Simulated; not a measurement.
# Si2NHF: results and run times by method

Si2NHF (SMILES F[SiH]=[N+]=[Si]) has 5 atoms, and is taken here with a charge of +1 and with spin multiplicity 3, which need not be its ground state. A run at the PBE0/def2-TZVPD level (172 basis functions) finished in 43 s, on 1 thread of an AMD EPYC 7R43 (Zen 3). Every run below took under a minute.

Neighbour distances: Si–F 1.58 Å, Si–N 1.62 Å, Si–H 1.47 Å. Single point, computed with an electronic-structure code. Settings: def2-TZVPD (172 functions); unrestricted. PBE0 took 43 s on 1 thread of an AMD EPYC 7R43 (Zen 3). Result: energy −733.50735 hartree.

Another geometry was used too. Neighbour distances: Si–F 1.57 Å, Si–N 1.64 Å, Si–H 1.43 Å. Single point, computed with an electronic-structure code. Settings: def2-SVP (69 functions); unrestricted; no search from other starts. r²SCAN-D4 took 7.2 s on 1 thread of an AMD EPYC 7R43 (Zen 3). Result: energy −733.38818 hartree.

The PBE0/def2-TZVPD run was launched with `dft run input.yaml --threads 1 --pin off --max-ram 2610MiB --events-out events.jsonl --progress --plain --runs-dir runs`.

Each time is the wall time of a single run on a shared host, where other jobs can slow it. The times of the program are those of a development build of December 2026. Unless noted, its times include a search for a lower state from other starts. Results belong to these settings; their convergence is not shown here.
